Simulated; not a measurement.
# The cost of calculations on Ta7InO20

The system is a supercell of composition Ta7InO20 with a charge of −1 per cell. A run at the B3LYP level (28 atoms, 1×1×1 shifted k mesh) finished in 8.8 min, on 8 threads of an Arm Neoverse N1, building on an earlier run. Every run below took under ten minutes.

Cell: 28 atoms, edges of 12.505, 6.727 and 13.272 Å, angles of 68.6°, 30.1° and 81.3°, 17.42 Å³ per atom. Single points with forces, run with an electronic-structure code. Settings: a 1×1×1 shifted k mesh; spin-polarised; total moment held. Hardware for each run: one NVIDIA H100 GPU and 2 threads of an AMD EPYC 7R13 (Zen 3).

| Method | Basis | Gap (eV) | Largest force (eV/Å) | Net moment (μB) | Wall time |
| --- | --- | --- | --- | --- | --- |
| PBEsol | PAW (an earlier set), 550 eV | none | 0.025 | 1.00 | 6.2 s |
| r²SCAN | PAW (an earlier set), 500 eV | none | 0.181 | 1.00 | 6.8 s |

No cost ratio is given, since the runs differ in settings.

Cell: 28 atoms, edges of 12.505, 6.727 and 13.272 Å, angles of 68.6°, 30.1° and 81.3°, 17.42 Å³ per atom. Its atoms' positions may differ from those above. Single points with forces, run with an electronic-structure code. Settings: plane waves to 420 eV with PAW (an earlier set); a 1×1×1 shifted k mesh; spin-polarised; total moment held.

| Method | Gap (eV) | Largest force (eV/Å) | Net moment (μB) | Wall time | Hardware | Notes |
| --- | --- | --- | --- | --- | --- | --- |
| PBEsol | 0.02 | 8.045 | 1.00 | 19 s | 8 threads, Arm Neoverse N1 |  |
| B3LYP | 0.96 | 7.829 | 1.00 | 8.8 min | 8 threads, Arm Neoverse N1 | started from an earlier run |
| B3LYP | 0.96 | 7.829 | 1.00 | 26 s | 1 × NVIDIA H100 + 2 threads, AMD EPYC 7R13 (Zen 3) | started from an earlier run |

No ratio to PBEsol is drawn for B3LYP (CPU) or B3LYP (GPU), since the runs differ in hardware or settings. From PBEsol to B3LYP (CPU) the gap goes from 0.02 to 0.96 eV. At one k point in this cell, the results of B3LYP (CPU) and B3LYP (GPU) may be off. The forces show that the atoms are well away from equilibrium.

The B3LYP (CPU) run was launched with `dft run input.yaml --threads 8 --pin off --max-ram 19783MiB --backend cpu --events-out ev --progress --plain --runs-dir out`.

Each time is the wall time of a single run on a shared host, where other jobs can slow it. Other jobs may have used the GPU too. The times of the program are those of a development build of December 2026. With spin, its times can include a search for a lower state. Gaps lie between the cell's highest filled and lowest empty level on the k mesh. The 1×1×1 mesh is coarse, and a denser one would cost more. Results belong to these settings; their convergence is not shown here.
